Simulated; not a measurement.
# C3H8N at 2 levels of theory: results, times and hardware

C3H8N (SMILES CC[N]C) has 12 atoms, and is taken here as neutral and with spin multiplicity 4, which need not be its ground state. A run at the B3LYP/6-31G* level (76 basis functions) finished in 18 s, on 1 thread of an Arm Neoverse V1.

Neighbour distances: C–N 1.43 Å, C–C 1.51 Å, C–H 1.09 to 1.10 Å. Single points, computed with an electronic-structure code. Settings: unrestricted. Each one ran with 1 thread of an Arm Neoverse V1.

| Method | Basis | Energy (hartree) | Wall time |
| --- | --- | --- | --- |
| HF | 3-21G (52 functions) | −171.37390 | 2.0 s |
| B3LYP | 6-31G* (76 functions) | −173.52591 | 18 s |

No cost ratio is given, since the runs differ in settings.

The B3LYP/6-31G* run was launched with `dft run job.yaml --threads 1 --pin off --max-ram 2610MiB --events-out events.jsonl --progress --plain --runs-dir runs`.

Each time is the wall time of a single run on a host shared with other jobs, which makes it rough. The times of the program are those of a development build of December 2026. Unless noted, its times include a search for a lower state from other starts. Results belong to these settings; their convergence is not shown here.
